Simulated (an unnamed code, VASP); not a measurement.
What PBE and B3LYP cost for TaS

The system is a crystal of composition TaS. A run at the B3LYP level (2 atoms, 5×5×5 k mesh) took 21 s in the unnamed code, on one NVIDIA H100 GPU and 2 threads of an AMD EPYC 7R13 (Zen 3).

Cell: 2 atoms, space group Pm-3m, edges of 3.087 Å, angles of 90°, 14.71 Å³ per atom. Single points with forces and stress, run with the unnamed code. Settings: no spin polarisation.

Method   Basis              k mesh  Gap (eV)  Pressure (GPa)  Wall time  Hardware                                            Notes
PBE      all-electron LAPW  5×5×5   none      −0.4            9.1 s      1 thread, AMD EPYC (Zen 3)
r²SCAN   PAW, 500 eV        9×9×9   none      −1.3            2.4 s      2 threads, Arm Neoverse V2                          also bands on a path, fields on a grid and band characters
HF       PAW, 420 eV        5×5×5   none      7.9             22 s       1 × NVIDIA H100 + 2 threads, AMD EPYC 7R13 (Zen 3)
B3LYP    PAW, 420 eV        5×5×5   none      4.8             21 s       1 × NVIDIA H100 + 2 threads, AMD EPYC 7R13 (Zen 3)
HSE06    PAW, 420 eV        5×5×5   none      −5.3            24 s       1 × NVIDIA H100 + 2 threads, AMD EPYC 7R13 (Zen 3)  also bands on a path
PBEsol0  PAW, 420 eV        5×5×5   none      −10.3           18 s       1 × NVIDIA H100 + 2 threads, AMD EPYC 7R13 (Zen 3)

No ratio to PBE is drawn for the higher levels, since the runs differ in hardware and settings.

The cell is the same as above. Single points, computed with VASP 6.6.1. Settings: a 5×5×5 k mesh; no spin polarisation.

Method  Basis                   Gap (eV)  Pressure (GPa)  Hardware
PBE     PAW (S, Ta_pv), 520 eV  none      −0.4            1 MPI rank, Intel Xeon Platinum 8259CL (Cascade Lake)
HF      PAW (S, Ta_pv), 400 eV  none      3.8             1 MPI rank, Intel Xeon Platinum 8488C (Sapphire Rapids)
PBE0    PAW (S, Ta_pv), 400 eV  none      −6.4            1 MPI rank, Intel Xeon Platinum 8488C (Sapphire Rapids)

The starting cell is the same as above. Relaxations of cell and atoms, run with the unnamed code. Settings: plane waves to 420 eV with PAW; no spin polarisation.

Method  k mesh  Relaxed volume (Å³/atom)  Gap (eV)  Wall time  Hardware
PBE     9×9×9   14.73                     none      2.9 s      2 threads, Arm Neoverse V1
B3LYP   5×5×5   15.07                     none      65 s       1 × NVIDIA H100 + 2 threads, AMD EPYC 7R13 (Zen 3)

No cost ratio is given, since the runs differ in hardware and settings. A busy host probably lengthened the run of B3LYP.

Each step of the PBE0 run was launched with:
    mpirun -np 1 vasp_std > vasp.out

Times are wall-clock times, each measured once on a host shared with other jobs, which makes it rough. Other jobs may have used the GPU too. The unnamed code was a development build of December 2026, and later builds may differ in speed. Results belong to these settings; their convergence is not shown here.
